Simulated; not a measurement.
Timings for SiAs: PBE, CCSDTQ and more

SiAs has 2 atoms, and is taken here with a charge of −1 and with spin multiplicity 5, which need not be its ground state. A run at the CCSDTQ/STO-3G level (27 basis functions) took 4.8 s, on 1 thread of an Arm Neoverse V1.

Neighbour distances: Si–As 2.29 Å. Single points, computed with an electronic-structure code. Each run used 1 thread of an Arm Neoverse V1.

Method    Basis                       Energy (hartree)  Correlation energy (hartree)  Wall time  Notes
PBE       aug-cc-pVDZ (63 functions)  −2524.76475       –                             16 s       unrestricted
r²SCAN    aug-cc-pVDZ (63 functions)  −2525.21198       –                             43 s       unrestricted; also forces
HF        aug-cc-pVDZ (63 functions)  −2523.05226       –                             3.9 s      unrestricted
B3LYP     aug-cc-pVDZ (63 functions)  −2525.30389       –                             8.0 s      unrestricted
ωB97M-V   aug-cc-pVDZ (63 functions)  −2525.10391       –                             38 s       unrestricted; also forces
ωB97X-V   aug-cc-pVDZ (63 functions)  −2524.97749       –                             21 s       unrestricted
B2PLYP    aug-cc-pVDZ (63 functions)  −2524.70065       –                             4.3 s      19 frozen orbitals; unrestricted
MP2       6-31G (42 functions)        −2522.72802       −0.05608                      1.1 s      19 frozen orbitals; restricted open-shell; no search from other starts; also forces
RPA@PBE   aug-cc-pVDZ (63 functions)  −2523.30800       −0.27707                      20 s       19 frozen orbitals; unrestricted
CCSD(T)   aug-cc-pVDZ (63 functions)  −2523.22588       −0.17362                      28 s       19 frozen orbitals; unrestricted; also forces
CCSDT(Q)  aug-cc-pVDZ (63 functions)  −2523.22770       −0.17544                      60 s       19 frozen orbitals; unrestricted
CCSDTQ    STO-3G (27 functions)       −2494.57982       −0.01426                      4.8 s      19 frozen orbitals; unrestricted; density fitting

No ratio to PBE/aug-cc-pVDZ is drawn for the higher levels, because of different settings or searches for a lower state. The highest filled level lies above zero in at least one run, where the extra charge is then held only by the finite basis. CCSDT(Q)/aug-cc-pVDZ lies 1.82 millihartree below CCSD(T)/aug-cc-pVDZ.

The CCSDTQ/STO-3G run was launched with:
    dft run in.yaml --threads 1 --pin off --events-out ev --progress --plain --max-ram 2393MiB

Each time is the wall time of a single run on a host shared with other jobs, which makes it rough. The program was a development build of December 2026, and later builds may differ in speed. Unless noted, its times include a search for a lower state from other starts. Results belong to these settings; their convergence is not shown here.
